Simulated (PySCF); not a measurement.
# The cost of calculations on C2H7F2NSi2

C2H7F2NSi2 (SMILES FC1C[SiH2]N[SiH]1F) has 14 atoms, and is taken here as neutral and with spin multiplicity 1. A TDDFT calculation at the PBE0/def2-SVPD level (210 basis functions) needed 35 s in PySCF, on 1 thread of an Arm Neoverse V2. Every run below took under a minute.

Neighbour distances include: Si–F 1.61 Å, Si–N 1.72 to 1.74 Å, Si–C 1.91 Å, C–F 1.39 Å. TDDFT calculations with polarisability, computed with PySCF 2.14.0 (with in-house routines). Settings: density fitting. Each one ran with 1 thread of an Arm Neoverse V2.

| Method | Basis | Lowest singlet excitation (eV) | HOMO–LUMO gap (eV) | Wall time | Notes |
| --- | --- | --- | --- | --- | --- |
| LC-ωPBE | STO-3G (50 functions) | 9.58 | 15.91 | 7.0 s | 1 singlet and 5 triplets |
| PBE0 | def2-SVPD (210 functions) | 6.43 | 7.77 | 35 s | 6 singlets and 2 triplets; also fields on a grid |

No cost ratio is given, since the runs differ in settings.

Each time is the wall time of a single run on a host shared with other jobs, which makes it rough. The results hold for the settings shown, and need not be converged.
